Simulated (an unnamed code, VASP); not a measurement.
# How long does r²SCAN take for Rb2ZrO3?

The system is a crystal of composition Rb2ZrO3. A relaxation of cell and atoms at the r²SCAN+rVV10 level (6 atoms, 12×12×2 k mesh) needed 33 s in the unnamed code, on 2 threads of an AMD EPYC 9R45 (Zen 5).

Starting cell: 6 atoms, space group P-3m1, edges of 3.398, 3.398 and 10.843 Å, angles of 90°, 90° and 120°, 18.07 Å³ per atom. Relaxation of cell and atoms, computed with the unnamed code. Settings: plane waves to 500 eV with PAW; a 12×12×2 k mesh; no spin polarisation. r²SCAN+rVV10 took 33 s on 2 threads of an AMD EPYC 9R45 (Zen 5). Result: relaxed volume 17.84 Å³/atom, no gap.

The cell is the same as at the start above. Single point with forces, stress and fields on a grid, run with VASP 6.6.1. Settings: plane waves to 600 eV with PAW (O, Rb_sv, Zr_sv); a 6×6×2 k mesh; no spin polarisation; PBEsol. Result: no gap, pressure 0.3 GPa, largest force 0.059 eV/Å.

The r²SCAN+rVV10 run was launched with `dft run input.yaml --threads 2 --pin off --max-ram 2211MiB --backend cpu --events-out ev --progress --plain --runs-dir out`.

Each time is the wall time of a single run on a shared host, where other jobs can slow it. The times of the unnamed code are those of a development build of December 2026. Results belong to these settings; their convergence is not shown here.
